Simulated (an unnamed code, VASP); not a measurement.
# Zn2PHO5: results and run times by method

The system is a periodic cell of composition Zn2PHO5. A relaxation of cell and atoms at the r²SCAN level (36 atoms, 4×4×4 k mesh) finished in 3.7 min in the unnamed code, on 8 threads of an Intel Xeon Platinum 8488C (Sapphire Rapids).

Starting cell: 36 atoms, space group Pnnm, edges of 8.233, 8.387 and 6.056 Å, angles of 90°, 11.61 Å³ per atom. Relaxations of cell and atoms, computed with the unnamed code. Settings: a 4×4×4 k mesh; no spin polarisation. Hardware for each run: 8 threads of an Intel Xeon Platinum 8488C (Sapphire Rapids).
- LDA (plane waves to 420 eV with PAW): 3.9 min; relaxed volume 10.64 Å³/atom, gap 3.20 eV
- PBE-D3(BJ) (plane waves to 420 eV with PAW): 3.9 min; relaxed volume 11.28 Å³/atom, gap 3.12 eV
- r²SCAN (plane waves to 500 eV with PAW): 3.7 min; relaxed volume 11.08 Å³/atom, gap 3.78 eV

No ratio to PBE-D3(BJ) is drawn for r²SCAN, since the runs differ in settings.

Another cell: 36 atoms, space group Pnnm, edges of 8.214, 8.396 and 6.062 Å, angles of 90°, 11.61 Å³ per atom. Single point with forces, stress and field gradients, run with VASP 6.6.1. Settings: plane waves to 580 eV with PAW (H, O, P, Zn); a 3×3×4 k mesh; no spin polarisation. r²SCAN result: gap 3.62 eV, pressure −6.0 GPa, largest force 0.568 eV/Å.

The forces show that the atoms are well away from equilibrium.

The r²SCAN (unnamed code) run was launched with `dft run input.yaml --threads 8 --pin off --max-ram 22528MiB --backend cpu --events-out ev --progress --plain --runs-dir out`.

Each time is the wall time of a single run on a shared host, where other jobs can slow it. The times of the unnamed code are those of a development build of December 2026. Gaps are read on the k mesh, which can miss the band edges. The results hold for the settings shown, and need not be converged.
